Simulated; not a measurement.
Timings for Sr8O8: PBE and PBE0

Sr8O8 has 16 atoms, and is taken here as neutral and with spin multiplicity 3, which need not be its ground state. A run at the PBE0-D4/def2-SVP level (296 basis functions) finished in 3.0 min, on 4 threads of an Arm Neoverse V1. Every run below took under five minutes.

Neighbour distances: Sr–Sr 3.42 to 4.51 Å, Sr–O 2.19 to 2.44 Å. Single points, computed with an electronic-structure code. Settings: def2-SVP (296 functions); unrestricted; no search from other starts; core potential. Each run used 4 threads of an Arm Neoverse V1.

Method   Energy (hartree)  Wall time  Notes
PBE-D4   −847.18430        2.3 min    started from an earlier run
PBE0-D4  −847.03410        3.0 min

No cost ratio is given, since the runs differ in settings.

The PBE0-D4 run was launched with:
    dft run in.yaml --threads 4 --pin off --events-out ev --progress --plain --max-ram 6963MiB

Each time is the wall time of a single run on a host shared with other jobs, which makes it rough. The times of the program are those of a development build of December 2026. The results hold for the settings shown, and need not be converged.
